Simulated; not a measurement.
# Tl2SbBr2Cl at 2 levels of theory: results, times and hardware

The system is a crystal of composition Tl2SbBr2Cl. A run at the r²SCAN level (6 atoms, 12×12×12 k mesh) took 5.3 min, on 1 thread of an Arm Neoverse N1.

Cell: 6 atoms, space group R-3m, edges of 14.565 Å, angles of 16.2°, 34.93 Å³ per atom. Single points with forces and stress, run with an electronic-structure code. Settings: a 12×12×12 k mesh; no spin polarisation. Hardware for each run: 1 thread of an Arm Neoverse N1.
- PBE (plane waves to 420 eV with PAW; also bands on a path, DOS, Bader charges, populations and fields on a grid): 9.4 min; no gap, pressure 0.0 GPa, largest force 0.001 eV/Å
- r²SCAN (plane waves to 500 eV with PAW): 5.3 min; no gap, pressure −0.9 GPa, largest force 0.018 eV/Å

No cost ratio is given, since the runs differ in settings.

The r²SCAN run was launched with `dft run input.yaml --threads 1 --pin off --max-ram 2560MiB --backend cpu --events-out ev --progress --plain --runs-dir out`.

Each time is the wall time of a single run on a host shared with other jobs, which makes it rough. The program was a development build of December 2026, and later builds may differ in speed. The results hold for the settings shown, and need not be converged.
